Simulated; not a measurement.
# CH2AlClLi at 6 levels of theory: results, times and hardware

CH2AlClLi has 6 atoms, and is taken here with a charge of +1 and with spin multiplicity 1. A run at the CCSD(T)/def2-TZVPP level (162 basis functions) finished in 13 s, on 2 threads of an Intel Xeon 6975P-C (Granite Rapids). Every run below took under a minute.

Neighbour distances include: C–Cl 1.80 Å, Li–Cl 2.27 Å, Al–C 1.84 Å, Li–C 2.07 Å. Single points, computed with an electronic-structure code. Settings: def2-TZVPP (162 functions). Hardware for each run: 2 threads of an Intel Xeon 6975P-C (Granite Rapids).
- PBE-D4: 1.4 s; energy −748.83086 hartree
- r²SCAN-D4: 2.1 s; energy −749.13911 hartree
- B3LYP-D4: 1.5 s; energy −749.27880 hartree
- PBE0-D4: 1.4 s; energy −748.89496 hartree, HOMO–LUMO gap 4.48 eV
- ωB97M-V: 4.7 s; energy −749.16181 hartree
- CCSD(T) (11 frozen orbitals): 13 s; energy −748.19568 hartree, correlation energy −0.51424 hartree

On like hardware and at like settings, r²SCAN-D4 took about 1.6 times as long as PBE-D4, ωB97M-V about 3.5 times and CCSD(T) about 9.3 times.

The CCSD(T) run was launched with `dft run in.yaml --threads 2 --pin off --events-out ev --progress --plain --max-ram 4352MiB`.

Times are wall-clock times, each measured once on a shared host, where other jobs can slow it. The program was a development build of December 2026, and later builds may differ in speed. Unless noted, its times include a search for a lower state from other starts. The results hold for the settings shown, and need not be converged.
